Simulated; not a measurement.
What r²SCAN and MP2 cost for C2FOS

C2FOS (SMILES O=C(F)[C]=S) has 5 atoms, and is taken here as neutral and with spin multiplicity 2. A run at the MP2/def2-TZVPP level (166 basis functions) needed 17 s, on 1 thread of an Arm Neoverse V2. Every run below took under a minute.

Neighbour distances: C–S 1.54 Å, C–F 1.34 Å, C–O 1.20 Å, C–C 1.40 Å. Single points, computed with an electronic-structure code. Settings: unrestricted. Each run used 1 thread of an Arm Neoverse V2.

Method   Basis                       Energy (hartree)  Correlation energy (hartree)  Dipole (D)  Wall time  Notes
PBE0     def2-TZVPD (200 functions)  −649.11714        –                             2.96        16 s       also forces
MP2      def2-TZVPP (166 functions)  −648.52039        −0.90474                      –           17 s       9 frozen orbitals
CCSD(T)  def2-SVP (74 functions)     −647.93791        −0.76834                      –           15 s       9 frozen orbitals

No ratio to PBE0/def2-TZVPD is drawn for MP2/def2-TZVPP or CCSD(T)/def2-SVP, since the runs differ in settings. ⟨S²⟩ of the unrestricted determinant reaches 1.02, against 0.75 for a pure spin state.

Another geometry was used too. Neighbour distances: C–S 1.54 Å, C–F 1.38 Å, C–O 1.20 Å, C–C 1.38 Å. Single point, computed with an electronic-structure code. Settings: def2-SVP (74 functions); unrestricted; no search from other starts. r²SCAN-D4 took 3.6 s on 1 thread of an Arm Neoverse V2. Result: energy −648.93928 hartree.

The MP2/def2-TZVPP run was launched with:
    dft run input.yaml --threads 1 --pin off --max-ram 2610MiB --events-out events.jsonl --progress --plain --runs-dir runs

Times are wall-clock times, each measured once on a shared host, where other jobs can slow it. The times of the program are those of a development build of December 2026. Unless noted, its times include a search for a lower state from other starts. Results belong to these settings; their convergence is not shown here.
